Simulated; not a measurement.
# C4H4BrNS: results and run times by method

C4H4BrNS (SMILES Sn1cccc1Br) has 11 atoms, and is taken here as neutral and with spin multiplicity 1. A run at the CCSD(T)/def2-SVP level (140 basis functions) took 54 s, on 2 threads of an Arm Neoverse V2. Every run below took under a minute.

Neighbour distances include: C–Br 1.86 Å, N–S 1.71 Å, C–N 1.39 Å, C–C 1.38 to 1.43 Å. Single points, run with an electronic-structure code. Hardware for each run: 2 threads of an Arm Neoverse V2.
- MP2 (def2-TZVPP, 301 functions; 19 frozen orbitals): 20 s; energy −3179.52523 hartree, correlation energy −1.29204 hartree
- CCSD(T) (def2-SVP, 140 functions; 19 frozen orbitals): 54 s; energy −3178.67578 hartree, correlation energy −1.12786 hartree

No ratio is drawn from the two times, since the runs differ in settings.

Another geometry was used too. Neighbour distances include: C–Br 1.88 Å, N–S 1.72 Å, C–N 1.36 Å, C–C 1.37 to 1.41 Å. Single point, run with an electronic-structure code. Settings: def2-SVP (140 functions); no search from other starts. r²SCAN-D4 took 3.6 s on 2 threads of an Arm Neoverse V2. Result: energy −3181.14409 hartree, HOMO–LUMO gap 3.98 eV.

The CCSD(T)/def2-SVP run was launched with `dft run input.yaml --threads 2 --pin off --max-ram 5220MiB --events-out events.jsonl --progress --plain --runs-dir runs`.

Each time is the wall time of a single run on a shared host, where other jobs can slow it. The times of the program are those of a development build of December 2026. Unless noted, its times include a search for a lower state from other starts. Results belong to these settings; their convergence is not shown here.
